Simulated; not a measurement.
# Timings for CFOSi: r²SCAN, CCSD(T) and more

CFOSi (SMILES F[Si]1=[C-]O1) has 4 atoms, and is taken here with a charge of −1 and with spin multiplicity 1. A run at the CCSD(T)/def2-TZVPPD level (165 basis functions) finished in 82 s, on 2 threads of an AMD EPYC (Zen 3). Every run below took under five minutes.

Neighbour distances: Si–F 1.80 Å, Si–O 1.96 Å, Si–C 1.91 Å, C–O 1.30 Å. Single points, run with an electronic-structure code. Hardware for each run: 2 threads of an AMD EPYC (Zen 3).

| Method | Basis | Energy (hartree) | Wall time | Notes |
| --- | --- | --- | --- | --- |
| r²SCAN-D4 | def2-SVPD (90 functions) | −502.29274 | 3.6 s | no search from other starts |
| HF | STO-3G (24 functions) | −494.61273 | 0.54 s |  |

No cost ratio is given, since the runs differ in settings.

Another geometry was used too. Neighbour distances: Si–F 1.74 Å, Si–O 1.91 Å, Si–C 1.99 Å, C–O 1.28 Å. Single point, run with an electronic-structure code. Settings: def2-TZVPPD (165 functions). CCSD(T) (8 frozen orbitals) took 82 s on 2 threads of an AMD EPYC (Zen 3). Result: energy −501.97152 hartree, correlation energy −0.79638 hartree.

The CCSD(T)/def2-TZVPPD run was launched with `dft run input.yaml --threads 2 --pin off --max-ram 4350MiB --events-out events.jsonl --progress --plain --runs-dir runs`.

Each time is the wall time of a single run on a shared host, where other jobs can slow it. The times of the program are those of a development build of December 2026. Unless noted, its times include a search for a lower state from other starts. Results belong to these settings; their convergence is not shown here.
